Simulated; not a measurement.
Timings for CH4OSi: r²SCAN, CCSD(T) and more

CH4OSi (SMILES C[SiH][O-]) has 7 atoms, and is taken here with a charge of −1 and with spin multiplicity 2. A run at the CCSD(T)/def2-SVPD level (99 basis functions) took 11 s, on 2 threads of an Arm Neoverse V2. Every run below took under a minute.

Neighbour distances: Si–O 1.60 Å, Si–C 1.93 Å, Si–H 1.55 Å, C–H 1.10 to 1.11 Å. Single points, computed with an electronic-structure code. Settings: unrestricted. Each one ran with 2 threads of an Arm Neoverse V2.

Method   Basis                        Energy (hartree)  Correlation energy (hartree)  Wall time  Notes
PBE0     def2-TZVPD (156 functions)   −405.06065        –                             3.0 s      also forces
MP2      def2-TZVPPD (193 functions)  −404.60719        −0.55034                      2.5 s      7 frozen orbitals
CCSD(T)  def2-SVPD (99 functions)     −404.32325        −0.50570                      11 s       7 frozen orbitals

No ratio to PBE0/def2-TZVPD is drawn for MP2/def2-TZVPPD or CCSD(T)/def2-SVPD, since the runs differ in settings. The highest filled level lies above zero in at least one run, where the extra charge is then held only by the finite basis.

Another geometry was used too. Neighbour distances: Si–O 1.55 Å, Si–C 1.92 Å, Si–H 1.52 Å, C–H 1.09 to 1.10 Å. Single point, computed with an electronic-structure code. Settings: def2-SVPD (99 functions); unrestricted; no search from other starts. r²SCAN-D4 took 1.8 s on 2 threads of an Arm Neoverse V2. Result: energy −404.99132 hartree.

The CCSD(T)/def2-SVPD run was launched with:
    dft run input.yaml --threads 2 --pin off --max-ram 4350MiB --events-out events.jsonl --progress --plain --runs-dir runs

Each time is the wall time of a single run on a shared host, where other jobs can slow it. The times of the program are those of a development build of December 2026. Unless noted, its times include a search for a lower state from other starts. Results belong to these settings; their convergence is not shown here.
